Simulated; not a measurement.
How long does CCSD(T) take for B2HCl?

B2HCl has 4 atoms, and is taken here with a charge of +1 and with spin multiplicity 2. A run at the CCSD(T)/def2-QZVPP level (214 basis functions) needed 19 s, on 4 threads of an Intel Xeon at 2.8 GHz. Every run below took under five minutes.

Neighbour distances: B–Cl 1.68 Å, B–B 1.52 Å, B–H 1.17 Å. Single points, computed with an electronic-structure code.

Method         Basis                       Energy (hartree)  Correlation energy (hartree)  Wall time  Hardware                                            Notes
PBE            cc-pVDZ (51 functions)      −509.82999        –                             5.0 s      1 thread, Intel Xeon at 2.5 GHz                     unrestricted
B97M-V         cc-pVDZ (51 functions)      −510.01267        –                             17 s       1 thread, Intel Xeon at 2.5 GHz                     unrestricted
r²SCAN         cc-pVDZ (51 functions)      −510.03811        –                             10 s       1 thread, Intel Xeon at 2.5 GHz                     unrestricted
HF             cc-pVDZ (51 functions)      −509.10371        –                             2.2 s      1 thread, Intel Xeon at 2.5 GHz                     unrestricted
B3LYP          cc-pVDZ (51 functions)      −510.12656        –                             4.5 s      1 thread, Intel Xeon at 2.5 GHz                     unrestricted
PBE0           cc-pVDZ (51 functions)      −509.87908        –                             4.0 s      1 thread, Intel Xeon at 2.5 GHz                     unrestricted
ωB97M-V        cc-pVDZ (51 functions)      −510.05744        –                             11 s       1 thread, Intel Xeon at 2.5 GHz                     unrestricted
B2PLYP         cc-pVDZ (51 functions)      −509.90113        –                             4.4 s      1 thread, Intel Xeon at 2.5 GHz                     7 frozen orbitals; unrestricted
MP2            STO-3G (20 functions)       −504.72708        −0.07365                      1.2 s      1 thread, Intel Xeon at 2.5 GHz                     no frozen orbitals; unrestricted; density fitting; scalar-relativistic
RPA@PBE        cc-pVDZ (51 functions)      −509.52875        −0.44944                      6.0 s      1 thread, Intel Xeon at 2.5 GHz                     7 frozen orbitals; unrestricted
MRCISD+Q(9,9)  cc-pVDZ (51 functions)      −509.38936        –                             40 s       1 thread, Intel Xeon at 2.5 GHz                     frozen core; restricted open-shell
CCSD(T)        cc-pVDZ (51 functions)      −509.39067        −0.28695                      10 s       1 thread, Intel Xeon at 2.5 GHz                     7 frozen orbitals; unrestricted
CCSD(T)        def2-TZVPP (118 functions)  −509.49689        −0.37098                      11 s       1 × NVIDIA H100 + 2 threads, AMD EPYC 7R13 (Zen 3)  7 frozen orbitals; unrestricted
CCSD(T)        def2-QZVPP (214 functions)  −509.53745        −0.39695                      19 s       4 threads, Intel Xeon at 2.8 GHz                    7 frozen orbitals; unrestricted
CCSDT(Q)       cc-pVDZ (51 functions)      −509.39256        −0.28884                      2.6 min    1 thread, Intel Xeon at 2.5 GHz                     7 frozen orbitals; unrestricted

No ratio to PBE/cc-pVDZ is drawn for the higher levels, because of different hardware or settings or searches for a lower state. CCSDT(Q)/cc-pVDZ lies 1.89 millihartree below CCSD(T)/cc-pVDZ. A busy host probably lengthened several of these runs.

The CCSD(T)/def2-QZVPP run was launched with:
    dft run in.yaml --threads 4 --pin off --events-out ev --progress --plain --max-ram 9574MiB

Times are wall-clock times, each measured once on a host shared with other jobs, which makes it rough. Other jobs may have used the GPU too. The program was a development build of December 2026, and later builds may differ in speed. Unless noted, its times include a search for a lower state from other starts. The results hold for the settings shown, and need not be converged.
